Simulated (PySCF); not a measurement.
# Timings for C6H10O: LC-ωPBE and BHandHLYP

C6H10O (SMILES C=C1CCCC1O) has 17 atoms, and is taken here as neutral and with spin multiplicity 1. A TDDFT calculation at the BHandHLYP/def2-SVPD level (223 basis functions) finished in 86 s in PySCF, on 1 thread of an Intel Xeon at 2.5 GHz.

Neighbour distances: C–O 1.42 Å, C–C 1.32 to 1.53 Å, O–H 0.96 Å, C–H 1.08 to 1.10 Å. TDDFT calculations with polarisability, computed with PySCF 2.14.0 (with in-house routines). Settings: density fitting. Hardware for each run: 1 thread of an Intel Xeon at 2.5 GHz.
- BHandHLYP (def2-SVPD, 223 functions; 1 singlet and 5 triplets; Tamm–Dancoff; also fields on a grid): 86 s; lowest singlet excitation 7.04 eV, HOMO–LUMO gap 9.22 eV
- LC-ωPBE (MINI, 45 functions; 1 singlet): 33 s; lowest singlet excitation 6.38 eV, HOMO–LUMO gap 11.79 eV

No ratio is drawn from the two times, since the runs differ in settings.

Times are wall-clock times, each measured once on a shared host, where other jobs can slow it. Results belong to these settings; their convergence is not shown here.
